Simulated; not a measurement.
# Timings for C5H5FN2Si: r²SCAN, CCSD(T) and more

C5H5FN2Si (SMILES C#Cc1cncn1[SiH2]F) has 14 atoms, and is taken here as neutral and with spin multiplicity 1. A run at the CCSD(T)/def2-SVP level (155 basis functions) finished in 55 s, on 4 threads of an Arm Neoverse V1. Every run below took under a minute.

Neighbour distances include: Si–F 1.62 Å, Si–N 1.77 Å, C–N 1.31 to 1.40 Å, C–C 1.22 to 1.41 Å. Single points, run with an electronic-structure code. Each run used 4 threads of an Arm Neoverse V1.

| Method | Basis | Energy (hartree) | Correlation energy (hartree) | Wall time | Notes |
| --- | --- | --- | --- | --- | --- |
| MP2 | def2-TZVPP (360 functions) | −691.24009 | −1.53434 | 14 s | 13 frozen orbitals |
| CCSD(T) | def2-SVP (155 functions) | −690.45796 | −1.32697 | 55 s | 13 frozen orbitals |

No cost ratio is given, since the runs differ in settings.

Another geometry was used too. Neighbour distances include: Si–F 1.60 Å, Si–N 1.74 Å, C–N 1.30 to 1.39 Å, C–C 1.20 to 1.40 Å. Single point, run with an electronic-structure code. Settings: def2-SVP (155 functions); no search from other starts. r²SCAN-D4 took 2.5 s on 4 threads of an Arm Neoverse V1. Result: energy −691.75046 hartree.

The CCSD(T)/def2-SVP run was launched with `dft run input.yaml --threads 4 --pin off --max-ram 7830MiB --events-out events.jsonl --progress --plain --runs-dir runs`.

Times are wall-clock times, each measured once on a shared host, where other jobs can slow it. The times of the program are those of a development build of December 2026. Unless noted, its times include a search for a lower state from other starts. The results hold for the settings shown, and need not be converged.
